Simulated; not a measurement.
# C6H6N2O2 at 3 levels of theory: results, times and hardware

C6H6N2O2 (SMILES Nc1ccc([N+](=O)[O-])cc1) has 16 atoms, and is taken here as neutral and with spin multiplicity 1. A geometry optimisation at the PBE0-D4/def2-TZVP level (346 basis functions) took 4.7 min, on 4 threads of an AMD EPYC 7571.

Neighbour distances at the start include: N–O 1.24 Å, C–N 1.37 to 1.47 Å, C–C 1.39 to 1.42 Å, N–H 1.02 Å. Geometry optimisations, computed with an electronic-structure code.
- LDA (def2-SVP, 170 functions): 11 s on 4 threads of an Intel Xeon 6975P-C (Granite Rapids); energy −487.72861 hartree, dipole 7.69 D
- HF (6-31G*, 162 functions): 19 s on 4 threads of an Intel Xeon 6975P-C (Granite Rapids); energy −489.20776 hartree, dipole 6.92 D
- PBE0-D4 (def2-TZVP, 346 functions): 4.7 min on 4 threads of an AMD EPYC 7571; energy −491.77282 hartree, dipole 7.18 D

No ratio to LDA/def2-SVP is drawn for PBE0-D4/def2-TZVP, since the runs differ in hardware and settings.

The PBE0-D4/def2-TZVP run was launched with `dft run input.yaml --threads 4 --pin off --max-ram 10240MiB --backend cpu --events-out ev --progress --plain --runs-dir out`.

Times are wall-clock times, each measured once on a shared host, where other jobs can slow it. The program was a development build of December 2026, and later builds may differ in speed. Unless noted, its times include a search for a lower state from other starts. The results hold for the settings shown, and need not be converged.
